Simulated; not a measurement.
# How long does PBE0 take for C2H7FSn?

C2H7FSn has 11 atoms, and is taken here with a charge of +1 and with spin multiplicity 2. A run at the PBE0-D4/def2-TZVP level (185 basis functions) needed 4.4 s, on 4 threads of an Arm Neoverse V1, building on an earlier run.

Neighbour distances: Sn–F 1.95 Å, Sn–C 2.14 Å, Sn–H 1.72 Å, C–H 1.10 Å. Single points, run with an electronic-structure code. Settings: def2-TZVP (185 functions); unrestricted; no search from other starts; core potential; started from an earlier run. Hardware for each run: 4 threads of an Arm Neoverse V1.
- PBE-D4: 3.7 s; energy −394.09560 hartree
- r²SCAN-D4: 8.0 s; energy −394.29323 hartree
- PBE0-D4: 4.4 s; energy −394.10875 hartree

No ratio to PBE-D4 is drawn for r²SCAN-D4 or PBE0-D4, because of a start from an earlier run.

The PBE0-D4 run was launched with `dft run in.yaml --threads 4 --pin off --events-out ev --progress --plain --max-ram 3916MiB`.

Times are wall-clock times, each measured once on a shared host, where other jobs can slow it. The program was a development build of December 2026, and later builds may differ in speed. Results belong to these settings; their convergence is not shown here.
